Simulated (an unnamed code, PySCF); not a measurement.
# How long does CCSD(T) take for C4H4F3P?

C4H4F3P (SMILES CP1C=C1C(F)(F)F) has 12 atoms, and is taken here as neutral and with spin multiplicity 1. A run at the CCSD(T)/def2-SVP level (136 basis functions) needed 29 s in the unnamed code, on 4 threads of an Arm Neoverse V1.

Neighbour distances: C–P 1.84 to 1.87 Å, C–F 1.34 to 1.35 Å, C–C 1.31 to 1.48 Å, C–H 1.09 to 1.10 Å. Single points, run with the unnamed code. Hardware for each run: 4 threads of an Arm Neoverse V1.

| Method | Basis | Energy (hartree) | Correlation energy (hartree) | Wall time | Notes |
| --- | --- | --- | --- | --- | --- |
| MP2 | def2-TZVPP (315 functions) | −794.51885 | −1.52748 | 8.4 s | 12 frozen orbitals |
| CCSD(T) | def2-SVP (136 functions) | −793.59623 | −1.27361 | 29 s | 12 frozen orbitals |

No ratio is drawn from the two times, since the runs differ in settings.

Another geometry was used too. Neighbour distances: C–P 1.84 to 1.86 Å, C–F 1.34 to 1.35 Å, C–C 1.31 to 1.47 Å, C–H 1.07 to 1.09 Å. NMR calculation with field gradients, computed with PySCF 2.14.0 (with in-house routines). Settings: pcSseg-1 (163 functions); density fitting; PBE0. Result: mean C shielding 74.4 ppm, mean H shielding 28.73 ppm, HOMO–LUMO gap 6.06 eV.

Another geometry was used too. Neighbour distances: C–P 1.84 to 1.87 Å, C–F 1.34 to 1.35 Å, C–C 1.31 to 1.47 Å, C–H 1.07 to 1.09 Å. Single point, computed with the unnamed code. Settings: def2-SVP (136 functions); no search from other starts. r²SCAN-D4 took 1.9 s on 4 threads of an Arm Neoverse V1. Result: energy −794.95917 hartree.

The CCSD(T)/def2-SVP run was launched with `dft run input.yaml --threads 4 --pin off --max-ram 7830MiB --events-out events.jsonl --progress --plain --runs-dir runs`.

Each time is the wall time of a single run on a shared host, where other jobs can slow it. The unnamed code was a development build of December 2026, and later builds may differ in speed. Unless noted, its times include a search for a lower state from other starts. Results belong to these settings; their convergence is not shown here.
